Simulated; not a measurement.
# The cost of calculations on Ta3Ru

The system is a crystal of composition Ta3Ru. A relaxation of cell and atoms at the r²SCAN level (4 atoms, 4×4×4 k mesh) took 26 s, on 1 thread of an Arm Neoverse V2. Every run below took under a minute.

Starting cell: 4 atoms, space group Pm-3m, edges of 4.217 Å, angles of 90°, 18.75 Å³ per atom. Relaxations of cell and atoms, run with an electronic-structure code. Settings: a 4×4×4 k mesh; no spin polarisation.
- PBE (plane waves to 420 eV with PAW): 27 s on 1 thread of an Intel Xeon Platinum 8259CL (Cascade Lake); relaxed volume 28.00 Å³/atom, no gap
- r²SCAN (plane waves to 500 eV with PAW): 26 s on 1 thread of an Arm Neoverse V2; relaxed volume 27.43 Å³/atom, no gap

No ratio is drawn from the two times, since the runs differ in hardware and settings.

The r²SCAN run was launched with `dft run input.yaml --threads 1 --pin off --max-ram 3072MiB --backend cpu --events-out ev --progress --plain --runs-dir out`.

Times are wall-clock times, each measured once on a shared host, where other jobs can slow it. The program was a development build of December 2026, and later builds may differ in speed. Results belong to these settings; their convergence is not shown here.
